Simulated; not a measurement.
# Timings for C2H6OSSi: PBE and B3LYP

C2H6OSSi has 11 atoms, and is taken here as neutral and with spin multiplicity 1. A geometry optimisation at the B3LYP/def2-SVP level (108 basis functions) needed 27 s, on 2 threads of an Intel Xeon Platinum 8488C (Sapphire Rapids). Every run below took under a minute.

Neighbour distances at the start include: C–S 1.80 Å, Si–C 1.82 to 1.88 Å, C–O 1.45 to 1.53 Å, S–H 1.40 Å. Geometry optimisations, computed with an electronic-structure code. Hardware for each run: 2 threads of an Intel Xeon Platinum 8488C (Sapphire Rapids).

| Method | Basis | Energy (hartree) | Dipole (D) | Wall time | Notes |
| --- | --- | --- | --- | --- | --- |
| PBE | 6-31G* (95 functions) | −842.12885 | 1.35 | 21 s | unrestricted |
| B3LYP | def2-SVP (108 functions) | −842.37851 | 1.41 | 27 s |  |

No cost ratio is given, since the runs differ in settings.

The B3LYP/def2-SVP run was launched with `dft run input.yaml --threads 2 --pin off --max-ram 3072MiB --backend cpu --events-out ev --progress --plain --runs-dir out`.

Each time is the wall time of a single run on a shared host, where other jobs can slow it. The times of the program are those of a development build of December 2026. Unless noted, its times include a search for a lower state from other starts. The results hold for the settings shown, and need not be converged.
